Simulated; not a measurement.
# The cost of calculations on Ca2H2O3

Ca2H2O3 has 7 atoms, and is taken here as neutral and with spin multiplicity 3, which need not be its ground state. A run at the PBE0-D4/def2-TZVP level (177 basis functions) needed 23 s, on 4 threads of an Arm Neoverse V2. Every run below took under a minute.

Neighbour distances: Ca–Ca 4.10 Å, Ca–O 2.03 to 2.05 Å, O–H 0.96 Å. Single points, computed with an electronic-structure code. Settings: def2-TZVP (177 functions); unrestricted; no search from other starts. Hardware for each run: 4 threads of an Arm Neoverse V2.
- PBE-D4 (started from an earlier run): 19 s; energy −1581.55364 hartree
- r²SCAN-D4 (started from an earlier run): 59 s; energy −1582.03985 hartree
- PBE0-D4: 23 s; energy −1581.61773 hartree

No ratio to PBE-D4 is drawn for r²SCAN-D4 or PBE0-D4, because of different settings or a start from an earlier run.

The PBE0-D4 run was launched with `dft run in.yaml --threads 4 --pin off --events-out ev --progress --plain --max-ram 3916MiB`.

Times are wall-clock times, each measured once on a host shared with other jobs, which makes it rough. The times of the program are those of a development build of December 2026. Results belong to these settings; their convergence is not shown here.
